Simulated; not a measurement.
# Timings for TiSiH4O4I4: PBE, CCSD(T) and more

TiSiH4O4I4 has 14 atoms, and is taken here as neutral and with spin multiplicity 1. A run at the CCSD(T)/def2-SVP level (199 basis functions) took 15 s, on one NVIDIA H100 GPU and 4 threads of an AMD EPYC 7R13 (Zen 3). Every run below took under a minute.

Neighbour distances include: Ti–I 2.53 to 3.33 Å, Ti–O 1.86 Å, Si–O 1.63 to 1.72 Å, I–H 1.84 Å. The geometry comes from a search for a transition state. Single points, computed with an electronic-structure code. Settings: core potential. Hardware for each run: one NVIDIA H100 GPU and 4 threads of an AMD EPYC 7R13 (Zen 3).

| Method | Basis | Energy (hartree) | Dipole (D) | Wall time | Notes |
| --- | --- | --- | --- | --- | --- |
| LDA | def2-TZVPP | −2626.75850 | 1.63 | 4.2 s | also forces |
| PBE-D4 | def2-TZVPP | −2633.01248 | 1.70 | 6.3 s | also forces |
| B97M-V | def2-TZVPP | −2633.26572 | 1.73 | 5.6 s | also forces |
| r²SCAN-D4 | def2-TZVPP | −2634.00018 | 1.78 | 5.3 s | also forces |
| B3LYP-D4 | def2-TZVPP | −2634.15309 | 1.74 | 4.8 s | also forces |
| PBE0-D4 | def2-TZVPP | −2633.13023 | 1.76 | 5.7 s | also forces |
| ωB97M-V | def2-TZVPP | −2633.46015 | 1.91 | 7.8 s | also forces |
| B2PLYP | def2-TZVPP | −2632.58075 | – | 9.6 s |  |
| MP2 | def2-TZVPP | −2629.88643 | – | 5.3 s |  |
| CCSD(T) | def2-SVP (199 functions) | −2627.41674 | – | 15 s |  |

No ratio to PBE-D4/def2-TZVPP is drawn for the higher levels, because of different settings or a GPU on a shared host.

Times are wall-clock times, each measured once on a host shared with other jobs, which makes it rough. Other jobs may have used the GPU too. The times of the program are those of a development build of December 2026. Unless noted, its times include a search for a lower state from other starts. Results belong to these settings; their convergence is not shown here.
